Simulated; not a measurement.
# How long does r²SCAN take for SnSi2H4Cl?

SnSi2H4Cl has 8 atoms, and is taken here as neutral and with spin multiplicity 2. A run at the r²SCAN-D4/def2-SVP level (100 basis functions) finished in 5.4 s, on 2 threads of an Arm Neoverse V2. Every run below took under ten seconds.

Neighbour distances: Sn–Cl 2.33 Å, Si–Si 2.19 Å, Si–H 1.47 to 1.53 Å. No bond of normal length joins SnCl, Si2H2, H and H, which come within 2.27 Å. Single points, computed with an electronic-structure code. Settings: unrestricted. Each run used 2 threads of an Arm Neoverse V2.
- r²SCAN-D4 (def2-SVP, 100 functions; no search from other starts; core potential): 5.4 s; energy −1255.43413 hartree
- HF (STO-3G, 58 functions): 6.3 s; energy −6991.12998 hartree

No ratio is drawn from the two times, since the runs differ in settings.

The r²SCAN-D4/def2-SVP run was launched with `dft run input.yaml --threads 2 --pin off --max-ram 4350MiB --events-out events.jsonl --progress --plain --runs-dir runs`.

Each time is the wall time of a single run on a shared host, where other jobs can slow it. The program was a development build of December 2026, and later builds may differ in speed. Unless noted, its times include a search for a lower state from other starts. Results belong to these settings; their convergence is not shown here.
